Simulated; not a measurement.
# C2H6BrSi: results and run times by method

C2H6BrSi (SMILES CC[SiH]Br) has 10 atoms, and is taken here as neutral and with spin multiplicity 2. A run at the CCSD(T)/def2-SVP level (108 basis functions) finished in 32 s, on 2 threads of an Arm Neoverse V2. Every run below took under a minute.

Neighbour distances include: Si–Br 2.28 Å, Si–C 1.91 Å, C–C 1.55 Å, Si–H 1.51 Å. Single points, computed with an electronic-structure code. Settings: unrestricted. Each one ran with 2 threads of an Arm Neoverse V2.

| Method | Basis | Energy (hartree) | Correlation energy (hartree) | Dipole (D) | Wall time | Notes |
| --- | --- | --- | --- | --- | --- | --- |
| PBE0 | def2-TZVPD (228 functions) | −2942.99676 | – | 2.15 | 11 s | also forces |
| MP2 | def2-TZVPP (236 functions) | −2941.36502 | −0.73018 | – | 7.5 s | 16 frozen orbitals |
| CCSD(T) | def2-SVP (108 functions) | −2940.79358 | −0.66319 | – | 32 s | 16 frozen orbitals |

No ratio to PBE0/def2-TZVPD is drawn for MP2/def2-TZVPP or CCSD(T)/def2-SVP, since the runs differ in settings.

Another geometry was used too. Neighbour distances include: Si–Br 2.25 Å, Si–C 1.90 Å, C–C 1.52 Å, Si–H 1.46 Å. Single point, computed with an electronic-structure code. Settings: def2-SVP (108 functions); unrestricted; no search from other starts. r²SCAN-D4 took 3.3 s on 2 threads of an Arm Neoverse V2. Result: energy −2942.93087 hartree.

The CCSD(T)/def2-SVP run was launched with `dft run input.yaml --threads 2 --pin off --max-ram 4350MiB --events-out events.jsonl --progress --plain --runs-dir runs`.

Times are wall-clock times, each measured once on a shared host, where other jobs can slow it. The times of the program are those of a development build of December 2026. Unless noted, its times include a search for a lower state from other starts. Results belong to these settings; their convergence is not shown here.
